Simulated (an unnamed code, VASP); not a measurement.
What HSE06 cost for Ga7Al5As12

The system is an interface cell of composition Ga7Al5As12. A run at the HSE06+SOC level (24 atoms, 4×4×1 k mesh) took 2.5 min in the unnamed code, on one NVIDIA GB300 GPU and 8 threads of an Arm Neoverse V2.

Cell: 24 atoms, edges of 4.012, 4.012 and 33.903 Å, angles of 90°. Single point with forces, populations and analysis of states, run with the unnamed code. Settings: plane waves to 420 eV with fully relativistic PAW; a 4×4×1 k mesh; noncollinear spin. HSE06+SOC took 2.5 min on one NVIDIA GB300 GPU and 8 threads of an Arm Neoverse V2. Result: gap 1.69 eV, largest force 0.066 eV/Å.

The cell is the same as above. Single point with forces and stress, run with VASP 6.6.1. Settings: plane waves to 400 eV with PAW (Al, As, Ga_d); a 6×6×1 k mesh; no spin polarisation. PBEsol result: gap 0.87 eV, largest force 0.009 eV/Å.

The HSE06+SOC run was launched with:
    dft run in.yaml --threads 8 --pin off --max-ram 118750MiB --runs-dir r --events-out ev --progress --plain --backend cuda --devices 0,

Each time is the wall time of a single run on a shared host, where other jobs can slow it. Other jobs may have used the GPU too. The times of the unnamed code are those of a development build of December 2026. With spin, its times can include a search for a lower state. Gaps lie between the cell's highest filled and lowest empty level on the k mesh. The results hold for the settings shown, and need not be converged.
